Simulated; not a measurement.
# CHLiOZn at 2 levels of theory: results, times and hardware

CHLiOZn (SMILES [Li-]1[O+]=[CH][Zn]1) has 5 atoms, and is taken here as neutral and with spin multiplicity 3, which need not be its ground state. A run at the r²SCAN-D4/def2-SVP level (73 basis functions) needed 9.6 s, on 1 thread of an Arm Neoverse N1. Every run below took under a minute.

Neighbour distances include: Zn–C 2.17 Å, Li–Zn 2.56 Å, C–O 1.30 Å, Li–O 1.73 Å. Single points, run with an electronic-structure code. Settings: unrestricted. Hardware for each run: 1 thread of an Arm Neoverse N1.

| Method | Basis | Energy (hartree) | Wall time | Notes |
| --- | --- | --- | --- | --- |
| r²SCAN-D4 | def2-SVP (73 functions) | −1900.33818 | 9.6 s | no search from other starts |
| HF | STO-3G (34 functions) | −1876.62053 | 21 s |  |

No ratio is drawn from the two times, since the runs differ in settings. ⟨S²⟩ of the unrestricted determinant reaches 3.38, against 2.00 for a pure spin state.

The r²SCAN-D4/def2-SVP run was launched with `dft run input.yaml --threads 1 --pin off --max-ram 2610MiB --events-out events.jsonl --progress --plain --runs-dir runs`.

Times are wall-clock times, each measured once on a host shared with other jobs, which makes it rough. The program was a development build of December 2026, and later builds may differ in speed. Unless noted, its times include a search for a lower state from other starts. The results hold for the settings shown, and need not be converged.
